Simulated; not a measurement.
# Rb2Pt at 3 levels of theory: results, times and hardware

The system is a crystal of composition Rb2Pt. A run at the HSE06 level (3 atoms, 6×6×6 k mesh) needed 28 min, on 1 thread of an Arm Neoverse N1.

Cell: 3 atoms, space group Fm-3m, edges of 5.642 Å, angles of 60°, 42.34 Å³ per atom. Single points, computed with an electronic-structure code. Settings: a 6×6×6 k mesh; no spin polarisation. Each one ran with 1 thread of an Arm Neoverse N1.
- PBE (plane waves to 420 eV with PAW; started from an earlier run; also bands on a path): 11 s; gap 1.46 eV
- r²SCAN (plane waves to 500 eV with PAW; also forces and stress): 16 s; gap 1.65 eV, pressure −0.6 GPa
- HSE06 (plane waves to 420 eV with PAW; also forces, stress, bands on a path, DOS, populations and fields on a grid): 28 min; gap 2.34 eV, pressure 0.0 GPa

No ratio to PBE is drawn for r²SCAN or HSE06, since the runs differ in settings. From PBE to HSE06 the gap goes from 1.46 to 2.34 eV.

Starting cell: 3 atoms, space group Fm-3m, edges of 6.387 Å, angles of 60°, 61.42 Å³ per atom. Relaxation of cell and atoms, run with an electronic-structure code. Further output: fields on a grid. Settings: plane waves to 500 eV with PAW; a 7×7×7 k mesh; no spin polarisation. r²SCAN took 57 s on 1 thread of an Arm Neoverse V1. Result: relaxed volume 40.36 Å³/atom, gap 1.79 eV.

The HSE06 run was launched with `dft run input.yaml --threads 1 --pin off --max-ram 2560MiB --backend cpu --events-out ev --progress --plain --runs-dir out`.

Each time is the wall time of a single run on a host shared with other jobs, which makes it rough. The program was a development build of December 2026, and later builds may differ in speed. Gaps are read on the k mesh, which can miss the band edges. The results hold for the settings shown, and need not be converged.
